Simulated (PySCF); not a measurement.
# What PBE and B3LYP cost for C3H2FPS

C3H2FPS (SMILES Fc1cscp1) has 8 atoms, and is taken here as neutral and with spin multiplicity 1. An NMR calculation at the B3LYP/6-311+G(2d,p) level (190 basis functions) needed 18 s in PySCF, on 1 thread of an Arm Neoverse V1.

Neighbour distances include: C–S 1.71 Å, C–P 1.70 to 1.78 Å, C–F 1.35 Å, C–C 1.36 Å. NMR calculations with field gradients, computed with PySCF 2.14.0 (with in-house routines). Settings: density fitting. Hardware for each run: 1 thread of an Arm Neoverse V1.

| Method | Basis | Mean C shielding (ppm) | Mean H shielding (ppm) | HOMO–LUMO gap (eV) | Wall time | Notes |
| --- | --- | --- | --- | --- | --- | --- |
| PBE | pcSseg-1 (126 functions) | 23.8 | 23.82 | 3.90 | 15 s | also a triplet excitation |
| B3LYP | 6-311+G(2d,p) (190 functions) | 21.3 | 23.89 | 5.21 | 18 s |  |
| PBE0 | pcSseg-1 (126 functions) | 23.5 | 23.62 | 5.68 | 10 s |  |

No ratio to PBE/pcSseg-1 is drawn for B3LYP/6-311+G(2d,p) or PBE0/pcSseg-1, since the runs differ in settings.

Times are wall-clock times, each measured once on a host shared with other jobs, which makes it rough. Results belong to these settings; their convergence is not shown here.
